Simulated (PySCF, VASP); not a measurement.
What G₀W₀@PBE0 cost for GaH3S

The system is GaH3S in a periodic box. A run at the G₀W₀@PBE0 level (5 atoms, 1×1×1 k mesh) needed 35 s in PySCF, on 2 threads of an Intel Xeon at 2.7 GHz, building on an earlier run.

Cell: 5 atoms, edges of 12.000 Å, angles of 90°. Single points, computed with PySCF 2.14.0. Settings: Gaussian basis pob-tzvp-rev2 (all-electron); a 1×1×1 k mesh; no spin polarisation; integrals read from an earlier run. Hardware for each run: 2 threads of an Intel Xeon at 2.7 GHz.

Method     Gap (eV)  Correlation energy (eV/atom)  Wall time  Notes
RPA@PBE    –         −3.133                        47 s       14 frozen bands; time includes a second solve with a finite-size correction
G₀W₀@PBE0  10.36     –                             35 s       14 frozen bands

No cost ratio is given, because of a start from an earlier run. The 10.36 eV of G₀W₀@PBE0 is a quasiparticle gap; its starting point has 6.84 eV.

The cell is the same as above. Single points with forces and stress, computed with VASP 6.6.1. Settings: a 1×1×1 k mesh; no spin polarisation. Each one ran with 1 MPI rank on an Intel Xeon Platinum 8259CL (Cascade Lake).

Method  Basis                         Gap (eV)  Largest force (eV/Å)
PBE     PAW (Ga_d, H, S), 520 eV      4.29      0.205
PBE0    PAW (Ga_h, H_h, S_h), 900 eV  6.19      0.215

The G₀W₀@PBE0 run was launched with:
    OMP_NUM_THREADS=2 python -u run.py > log

Times are wall-clock times, each measured once on a host shared with other jobs, which makes it rough. Gaps lie between the cell's highest filled and lowest empty level on the k mesh. Results belong to these settings; their convergence is not shown here.
